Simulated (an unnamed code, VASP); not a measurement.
# How long does r²SCAN take for YF3?

The system is a periodic cell of composition YF3. A relaxation of cell and atoms at the r²SCAN level (24 atoms, 6×6×4 k mesh) finished in 24 s in the unnamed code, on 8 threads of an AMD EPYC 9R45 (Zen 5).

Starting cell: 24 atoms, space group P-3c1, edges of 6.759, 6.759 and 6.944 Å, angles of 90°, 90° and 120°, 11.45 Å³ per atom. Relaxations of cell and atoms, run with the unnamed code. Settings: a 6×6×4 k mesh; no spin polarisation.

| Method | Basis | Relaxed volume (Å³/atom) | Gap (eV) | Wall time | Hardware | Notes |
| --- | --- | --- | --- | --- | --- | --- |
| PBE | PAW (an earlier set), 420 eV | 11.86 | 7.50 | 38 s | 8 threads, Intel Xeon 6975P-C (Granite Rapids) | also fields on a grid |
| PBEsol | PAW (an earlier set), 420 eV | 11.33 | 7.68 | 42 s | 8 threads, Intel Xeon 6975P-C (Granite Rapids) | also fields on a grid |
| r²SCAN | PAW (an earlier set), 500 eV | 11.48 | 8.46 | 24 s | 8 threads, AMD EPYC 9R45 (Zen 5) |  |

No ratio to PBE is drawn for r²SCAN, since the runs differ in hardware and settings.

The cell is the same as at the start above. Single points with forces and stress, computed with VASP 6.6.1. Settings: no spin polarisation.

| Method | Basis | k mesh | Gap (eV) | Pressure (GPa) | Largest force (eV/Å) | Hardware | Notes |
| --- | --- | --- | --- | --- | --- | --- | --- |
| PBEsol | PAW (F, Y_sv), 600 eV | 3×3×4 | 7.61 | −1.9 | 0.066 | 1 MPI rank, AMD EPYC (Zen 5) |  |
| r²SCAN | PAW (F, Y_sv), 580 eV | 4×4×4 | 8.47 | 0.1 | 0.009 | 1 × NVIDIA H100 + 1 MPI rank, AMD EPYC 7R13 (Zen 3) | also field gradients |

The r²SCAN (unnamed code) run was launched with `dft run input.yaml --threads 8 --pin off --max-ram 22528MiB --backend cpu --events-out ev --progress --plain --runs-dir out`.

Each time is the wall time of a single run on a host shared with other jobs, which makes it rough. The times of the unnamed code are those of a development build of December 2026. Gaps are read on the k mesh, which can miss the band edges. Results belong to these settings; their convergence is not shown here.
